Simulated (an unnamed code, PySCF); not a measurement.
# What r²SCAN cost for C5H8Cl2

C5H8Cl2 (SMILES ClC(Cl)C1CCC1) has 15 atoms, and is taken here as neutral and with spin multiplicity 1.

Neighbour distances: C–Cl 1.78 Å, C–C 1.51 to 1.54 Å, C–H 1.09 Å. Single points, run with the unnamed code. Each run used 4 threads of an Arm Neoverse V1.

| Method | Basis | Energy (hartree) | Wall time | Notes |
| --- | --- | --- | --- | --- |
| r²SCAN-D4 | def2-SVP (146 functions) | −1115.11373 | 2.2 s | no search from other starts |
| HF | STO-3G (51 functions) | −1100.84744 | 0.22 s |  |

No ratio is drawn from the two times, since the runs differ in settings.

Neighbour distances: C–Cl 1.78 Å, C–C 1.51 to 1.54 Å, C–H 1.09 Å. NMR calculation, computed with PySCF 2.14.0 (with in-house routines). Settings: pcSseg-1 (173 functions); density fitting; PBE0. Result: mean C shielding 147.7 ppm, mean H shielding 29.02 ppm, HOMO–LUMO gap 8.66 eV.

The r²SCAN-D4/def2-SVP run was launched with `dft run input.yaml --threads 4 --pin off --max-ram 7830MiB --events-out events.jsonl --progress --plain --runs-dir runs`.

Each time is the wall time of a single run on a host shared with other jobs, which makes it rough. The unnamed code was a development build of December 2026, and later builds may differ in speed. Unless noted, its times include a search for a lower state from other starts. The results hold for the settings shown, and need not be converged.
